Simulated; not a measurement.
# Lu3Zn3Si at 2 levels of theory: results, times and hardware

The system is a crystal of composition Lu3Zn3Si. A run at the r²SCAN level (7 atoms, 6×6×8 k mesh) needed 58 s, on 1 thread of an Intel Xeon Platinum 8488C (Sapphire Rapids). Every run below took under ten minutes.

Starting cell: 7 atoms, space group P-62m, edges of 6.784, 6.784 and 3.811 Å, angles of 90°, 90° and 120°, 21.70 Å³ per atom. Relaxation of cell and atoms, run with an electronic-structure code. Settings: plane waves to 420 eV with PAW; a 6×6×8 k mesh; no spin polarisation. PBE took 5.6 min on 1 thread of an Intel Xeon Platinum 8488C (Sapphire Rapids). Result: relaxed volume 21.86 Å³/atom, no gap.

Another cell: 7 atoms, space group P-62m, edges of 6.897, 6.897 and 3.715 Å, angles of 90°, 90° and 120°, 21.86 Å³ per atom. Single point with forces and stress, run with an electronic-structure code. Settings: plane waves to 500 eV with PAW; a 6×6×8 k mesh; no spin polarisation. r²SCAN took 58 s on 1 thread of an Intel Xeon Platinum 8488C (Sapphire Rapids). Result: no gap, pressure −1.8 GPa, largest force 0.185 eV/Å.

The r²SCAN run was launched with `dft run input.yaml --threads 1 --pin off --max-ram 2560MiB --backend cpu --events-out ev --progress --plain --runs-dir out`.

Times are wall-clock times, each measured once on a host shared with other jobs, which makes it rough. The program was a development build of December 2026, and later builds may differ in speed. The results hold for the settings shown, and need not be converged.
